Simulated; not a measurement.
# C7H4FN at 2 levels of theory: results, times and hardware

C7H4FN (SMILES N#CC=C1C=CC(F)=C1) has 13 atoms, and is taken here as neutral and with spin multiplicity 1. A run at the r²SCAN-D4/def2-SVP level (146 basis functions) needed 0.68 s, on 4 threads of an AMD EPYC 9R45 (Zen 5). Every run below took under ten seconds.

Neighbour distances: C–F 1.33 Å, C–N 1.15 Å, C–C 1.34 to 1.47 Å, C–H 1.07 to 1.08 Å. Single points, run with an electronic-structure code. Each one ran with 4 threads of an AMD EPYC 9R45 (Zen 5).

| Method | Basis | Energy (hartree) | Wall time | Notes |
| --- | --- | --- | --- | --- |
| r²SCAN-D4 | def2-SVP (146 functions) | −423.12522 | 0.68 s | no search from other starts |
| HF | STO-3G (49 functions) | −415.83165 | 0.12 s |  |

No cost ratio is given, since the runs differ in settings.

The r²SCAN-D4/def2-SVP run was launched with `dft run input.yaml --threads 4 --pin off --max-ram 7830MiB --events-out events.jsonl --progress --plain --runs-dir runs`.

Each time is the wall time of a single run on a host shared with other jobs, which makes it rough. The program was a development build of December 2026, and later builds may differ in speed. Unless noted, its times include a search for a lower state from other starts. Results belong to these settings; their convergence is not shown here.
